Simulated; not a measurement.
Timings for GaBrCl2: PBE, PBE0 and more

GaBrCl2 has 4 atoms, and is taken here with a charge of +1 and with spin multiplicity 2. A run at the PBE0-D4/def2-TZVP level (170 basis functions) needed 8.5 s, on 4 threads of an Arm Neoverse V2, building on an earlier run.

Neighbour distances: Ga–Br 2.28 Å, Ga–Cl 2.14 Å. Single points, run with an electronic-structure code. Settings: def2-TZVP (170 functions); unrestricted; no search from other starts; started from an earlier run. Hardware for each run: 4 threads of an Arm Neoverse V2.

Method     Energy (hartree)  Wall time
PBE-D4     −5418.17268       3.2 s
r²SCAN-D4  −5419.12918       12 s
PBE0-D4    −5418.35523       8.5 s

No ratio to PBE-D4 is drawn for r²SCAN-D4 or PBE0-D4, because of a start from an earlier run.

The PBE0-D4 run was launched with:
    dft run in.yaml --threads 4 --pin off --events-out ev --progress --plain --max-ram 3916MiB

Each time is the wall time of a single run on a shared host, where other jobs can slow it. The times of the program are those of a development build of December 2026. The results hold for the settings shown, and need not be converged.
